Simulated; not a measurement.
# Ni3I6: results and run times by method

The system is a slab of composition Ni3I6. A relaxation of the atoms and part of the cell at the r²SCAN-D3(BJ) level (9 atoms, 12×12×1 k mesh) needed 15 min, on 8 threads of an Arm Neoverse V2.

Starting cell: 9 atoms, edges of 3.904, 3.904 and 51.963 Å, angles of 90°, 90° and 60°. Relaxations of the atoms and part of the cell, computed with an electronic-structure code. Further output: populations. Settings: a 12×12×1 k mesh; spin-polarised. Each one ran with 8 threads of an Arm Neoverse V2.

| Method | Basis | Gap (eV) | Net moment (μB) | Wall time |
| --- | --- | --- | --- | --- |
| PBEsol | PAW (an earlier set), 420 eV | none | 5.93 | 6.0 min |
| r²SCAN-D3(BJ) | PAW (an earlier set), 500 eV | 1.02 | 6.00 | 15 min |

No cost ratio is given, since the runs differ in settings.

The r²SCAN-D3(BJ) run was launched with `dft run input.yaml --threads 8 --pin off --max-ram 22528MiB --backend cpu --events-out ev --progress --plain --runs-dir out`.

Times are wall-clock times, each measured once on a shared host, where other jobs can slow it. The times of the program are those of a development build of December 2026. With spin, its times can include a search for a lower state. Gaps lie between the cell's highest filled and lowest empty level on the k mesh. Some runs may not have reached the lowest state. Results belong to these settings; their convergence is not shown here.
